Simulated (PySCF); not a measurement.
# C3H8N at 3 levels of theory: results, times and hardware

C3H8N (SMILES C1C[NH2+]C1) has 12 atoms, and is taken here with a charge of +1 and with spin multiplicity 1. An NMR calculation at the PBE0/pcSseg-1 level (108 basis functions) took 7.2 s in PySCF, on 1 thread of an Arm Neoverse V1.

Neighbour distances: C–N 1.50 Å, C–C 1.53 Å, N–H 1.02 Å, C–H 1.09 Å. NMR calculations with field gradients, computed with PySCF 2.14.0 (with in-house routines). Settings: density fitting.
- KT2 (ANO-RCC-VDZP, 96 functions): 26 s on 1 thread of an Arm Neoverse V1; mean C shielding 147.9 ppm, mean H shielding 27.15 ppm, HOMO–LUMO gap 7.80 eV
- revPBE (pcSseg-1, 108 functions): 9.4 s on 1 thread of an Arm Neoverse V2; mean C shielding 139.9 ppm, mean H shielding 27.29 ppm, HOMO–LUMO gap 7.89 eV
- PBE0 (pcSseg-1, 108 functions): 7.2 s on 1 thread of an Arm Neoverse V1; mean C shielding 145.2 ppm, mean H shielding 27.23 ppm, HOMO–LUMO gap 10.29 eV

No ratio to KT2/ANO-RCC-VDZP is drawn for PBE0/pcSseg-1, since the runs differ in settings.

Each time is the wall time of a single run on a host shared with other jobs, which makes it rough. Results belong to these settings; their convergence is not shown here.
